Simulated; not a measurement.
# What PBE0-DH and r²SCANh cost for CH4BNO

CH4BNO (SMILES OC1BN1) has 8 atoms, and is taken here as neutral and with spin multiplicity 3, which need not be its ground state. A run at the r²SCANh/def2-TZVPD level (187 basis functions) took 41 s, on 2 threads of an Arm Neoverse V2.

Neighbour distances include: C–O 1.40 Å, C–N 1.45 Å, B–N 1.35 Å, B–C 1.55 Å. Single point, computed with an electronic-structure code. Settings: 6-31G* (64 functions); unrestricted. PBE0-DH (4 frozen orbitals) took 10 s on 2 threads of an Arm Neoverse V2. Result: energy −194.83256 hartree.

Another geometry was used too. Neighbour distances include: C–O 1.49 Å, C–N 1.41 Å, B–N 1.40 Å, B–C 1.33 Å. The geometry need not be a minimum. Single point, computed with an electronic-structure code. Settings: def2-TZVPD (187 functions); restricted open-shell. r²SCANh took 41 s on 2 threads of an Arm Neoverse V2. Result: energy −194.90689 hartree.

The r²SCANh/def2-TZVPD run was launched with `dft run in.yaml --threads 2 --pin off --events-out ev --progress --plain --max-ram 4352MiB`.

Times are wall-clock times, each measured once on a host shared with other jobs, which makes it rough. The program was a development build of December 2026, and later builds may differ in speed. Unless noted, its times include a search for a lower state from other starts. Results belong to these settings; their convergence is not shown here.
